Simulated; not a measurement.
# WN: results and run times by method

The system is a crystal of composition WN. A relaxation of cell and atoms at the r²SCAN level (2 atoms, 18×18×14 k mesh) needed 50 s, on 2 threads of an Arm Neoverse V2. Every run below took under five minutes.

Starting cell: 2 atoms, space group P-6m2, edges of 2.890, 2.890 and 2.830 Å, angles of 90°, 90° and 120°, 10.23 Å³ per atom. Relaxations of cell and atoms, run with an electronic-structure code. Settings: an 18×18×14 k mesh; no spin polarisation.

| Method | Basis | Relaxed volume (Å³/atom) | Gap (eV) | Wall time | Hardware | Notes |
| --- | --- | --- | --- | --- | --- | --- |
| PBE | PAW, 520 eV | 10.34 | none | 79 s | 1 thread, Arm Neoverse V1 |  |
| r²SCAN | PAW, 500 eV | 10.18 | none | 50 s | 2 threads, Arm Neoverse V2 | also fields on a grid |

No ratio is drawn from the two times, since the runs differ in hardware and settings.

The r²SCAN run was launched with `dft run input.yaml --threads 2 --pin off --max-ram 4096MiB --backend cpu --events-out ev --progress --plain --runs-dir out`.

Times are wall-clock times, each measured once on a host shared with other jobs, which makes it rough. The program was a development build of December 2026, and later builds may differ in speed. The results hold for the settings shown, and need not be converged.
